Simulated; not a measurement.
# What PBE and CCSD(T) cost for AlSi3

AlSi3 has 4 atoms, and is taken here with a charge of +1 and with spin multiplicity 3, which need not be its ground state. A run at the CCSD(T)/def2-TZVPP level (168 basis functions) needed 11 s, on 4 threads of an Arm Neoverse V1, building on an earlier run. Every run below took under a minute.

Neighbour distances: Si–Si 2.30 to 2.35 Å, Al–Si 2.49 Å. Single points, computed with an electronic-structure code. Settings: unrestricted; no search from other starts. Each run used 4 threads of an Arm Neoverse V1.

| Method | Basis | Energy (hartree) | Correlation energy (hartree) | Wall time | Notes |
| --- | --- | --- | --- | --- | --- |
| BLYP-D4 | def2-TZVP (148 functions) | −1110.61398 | – | 2.9 s | started from an earlier run |
| PBE-D4 | def2-TZVP (148 functions) | −1110.02898 | – | 2.4 s | started from an earlier run |
| r²SCAN-D4 | def2-TZVP (148 functions) | −1110.47558 | – | 7.5 s | started from an earlier run |
| HF | STO-3G (36 functions) | −1095.53351 | – | 0.50 s |  |
| BHLYP-D4 | def2-TZVP (148 functions) | −1110.57791 | – | 8.0 s | started from an earlier run |
| PBE0-D4 | def2-TZVP (148 functions) | −1110.11222 | – | 5.5 s | started from an earlier run |
| r²SCAN0-D4 | def2-TZVP (148 functions) | −1110.45240 | – | 18 s | started from an earlier run |
| B2PLYP | def2-TZVP (148 functions) | −1110.09836 | – | 6.5 s | 20 frozen orbitals; started from an earlier run |
| MP2 | def2-TZVP (148 functions) | −1108.72676 | −0.33299 | 2.5 s | 20 frozen orbitals; started from an earlier run |
| RPA@PBE | def2-TZVP (148 functions) | −1108.95893 | −0.61800 | 3.6 s | 20 frozen orbitals; started from an earlier run |
| CCSD(T) | def2-TZVPP (168 functions) | −1108.79177 | −0.39776 | 11 s | 20 frozen orbitals; started from an earlier run |

No ratio to PBE-D4/def2-TZVP is drawn for the higher levels, because of different settings or a start from an earlier run. ⟨S²⟩ of the unrestricted determinant reaches 2.57, against 2.00 for a pure spin state.

The CCSD(T)/def2-TZVPP run was launched with `dft run in.yaml --threads 4 --pin off --events-out ev --progress --plain --max-ram 3916MiB`.

Each time is the wall time of a single run on a shared host, where other jobs can slow it. The times of the program are those of a development build of December 2026. The results hold for the settings shown, and need not be converged.
